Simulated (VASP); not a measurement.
How long does r²SCAN take for NiGe?

The system is a crystal of composition NiGe. A relaxation of cell and atoms at the r²SCAN level (2 atoms, 6×6×6 k mesh) took 1.8 min in VASP, with 1 MPI rank on an Intel Xeon Platinum 8488C (Sapphire Rapids). Every run below took under five minutes.

Starting cell: 2 atoms, space group F-43m, edges of 3.589 Å, angles of 60°, 16.34 Å³ per atom. Relaxations of cell and atoms, run with VASP 6.6.1. Settings: plane waves to 600 eV with PAW (Ge_d, Ni); a 6×6×6 k mesh; no spin polarisation.

Method  Relaxed volume (Å³/atom)  Gap (eV)  Wall time  Hardware
PBE     18.97                     none      21 s       1 MPI rank, AMD EPYC 9R45 (Zen 5)
PBEsol  18.08                     none      29 s       1 MPI rank, AMD EPYC (Zen 5)
r²SCAN  18.28                     none      1.8 min    1 MPI rank, Intel Xeon Platinum 8488C (Sapphire Rapids)

No ratio to PBE is drawn for r²SCAN, since the runs differ in hardware. The cell relaxes to 18.28 Å³ per atom with r²SCAN, against 18.97 with PBE. The time of r²SCAN includes a first step with PBE, which took 8.0 s.

Each step of the r²SCAN run was launched with:
    mpirun -np 1 vasp_std > vasp.out

Each time is the wall time of a single run on a shared host, where other jobs can slow it. Results belong to these settings; their convergence is not shown here.
